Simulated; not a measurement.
# The cost of calculations on C4H6F2S

C4H6F2S (SMILES CSC=CC(F)F) has 13 atoms, and is taken here as neutral and with spin multiplicity 1. A run at the r²SCAN-D4/def2-SVP level (132 basis functions) needed 1.9 s, on 4 threads of an Arm Neoverse V1.

Neighbour distances: C–S 1.74 to 1.82 Å, C–F 1.36 Å, C–C 1.33 to 1.49 Å, C–H 1.08 to 1.10 Å. Single points, computed with an electronic-structure code. Each run used 4 threads of an Arm Neoverse V1.

| Method | Basis | Energy (hartree) | Wall time | Notes |
| --- | --- | --- | --- | --- |
| r²SCAN-D4 | def2-SVP (132 functions) | −753.28631 | 1.9 s | no search from other starts |
| HF | STO-3G (45 functions) | −742.32982 | 0.16 s |  |

No ratio is drawn from the two times, since the runs differ in settings.

The r²SCAN-D4/def2-SVP run was launched with `dft run input.yaml --threads 4 --pin off --max-ram 7830MiB --events-out events.jsonl --progress --plain --runs-dir runs`.

Times are wall-clock times, each measured once on a shared host, where other jobs can slow it. The times of the program are those of a development build of December 2026. Unless noted, its times include a search for a lower state from other starts. Results belong to these settings; their convergence is not shown here.
